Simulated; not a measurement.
# How long does CCSD(T) take for C4H7O?

C4H7O (SMILES C[CH]C(C)=O) has 12 atoms, and is taken here as neutral and with spin multiplicity 2. A run at the CCSD(T)/def2-SVP level (105 basis functions) took 60 s, on 2 threads of an Intel Xeon at 2.5 GHz (Skylake/Cascade Lake). Every run below took under five minutes.

Neighbour distances: C–O 1.23 Å, C–C 1.44 to 1.51 Å, C–H 1.10 to 1.11 Å. Single points, computed with an electronic-structure code. Settings: unrestricted. Each run used 2 threads of an Intel Xeon at 2.5 GHz (Skylake/Cascade Lake).

| Method | Basis | Energy (hartree) | Correlation energy (hartree) | Dipole (D) | Wall time | Notes |
| --- | --- | --- | --- | --- | --- | --- |
| PBE0 | def2-TZVPD (251 functions) | −231.63137 | – | 3.69 | 16 s | also forces |
| MP2 | def2-TZVPP (253 functions) | −231.33412 | −0.86217 | – | 15 s | 5 frozen orbitals |
| CCSD(T) | def2-SVP (105 functions) | −230.99040 | −0.78078 | – | 60 s | 5 frozen orbitals |

No ratio to PBE0/def2-TZVPD is drawn for MP2/def2-TZVPP or CCSD(T)/def2-SVP, since the runs differ in settings.

Another geometry was used too. Neighbour distances: C–O 1.23 Å, C–C 1.42 to 1.51 Å, C–H 1.08 to 1.10 Å. Single point, computed with an electronic-structure code. Settings: def2-SVP (105 functions); unrestricted; no search from other starts. r²SCAN-D4 took 5.4 s on 2 threads of an Intel Xeon at 2.5 GHz (Skylake/Cascade Lake). Result: energy −231.50870 hartree.

The CCSD(T)/def2-SVP run was launched with `dft run input.yaml --threads 2 --pin off --max-ram 4350MiB --events-out events.jsonl --progress --plain --runs-dir runs`.

Times are wall-clock times, each measured once on a shared host, where other jobs can slow it. The times of the program are those of a development build of December 2026. Unless noted, its times include a search for a lower state from other starts. Results belong to these settings; their convergence is not shown here.
